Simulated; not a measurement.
# How long does HSE06 take for Ba8Zr7FeO24?

The system is a supercell of composition Ba8Zr7FeO24. A run at the HSE06 level (40 atoms, 1×1×1 shifted k mesh) needed 30 s, on one NVIDIA GB300 GPU and 8 threads of an Arm Neoverse V2. Every run below took under a minute.

Cell: 40 atoms, edges of 8.362 Å, angles of 90°, 14.62 Å³ per atom. Single point with forces, populations and analysis of states, run with an electronic-structure code. Settings: plane waves to 420 eV with PAW; a 1×1×1 shifted k mesh; no spin polarisation; symmetry off. HSE06 took 30 s on one NVIDIA GB300 GPU and 8 threads of an Arm Neoverse V2. Result: gap 2.20 eV, largest force 0.176 eV/Å.

Starting cell: 40 atoms, edges of 8.362 Å, angles of 90°, 14.62 Å³ per atom. Its atoms' positions may differ from those above. Relaxation of the atoms, computed with an electronic-structure code. Further output: populations. Settings: plane waves to 420 eV with PAW; a 1×1×1 shifted k mesh; spin-polarised; symmetry off. PBEsol took 18 s on one NVIDIA GB200 GPU and 8 threads of an Arm Neoverse V2. Result: gap 0.45 eV, net moment 4.00 μB.

The HSE06 run was launched with `dft run in.yaml --threads 8 --pin off --max-ram 118750MiB --runs-dir r --events-out ev --progress --plain --backend cuda --devices 0,`.

Times are wall-clock times, each measured once on a shared host, where other jobs can slow it. Other jobs may have used the GPU too. The program was a development build of December 2026, and later builds may differ in speed. With spin, its times can include a search for a lower state. Gaps lie between the cell's highest filled and lowest empty level on the k mesh. The 1×1×1 mesh is coarse, and a denser one would cost more. Results belong to these settings; their convergence is not shown here.
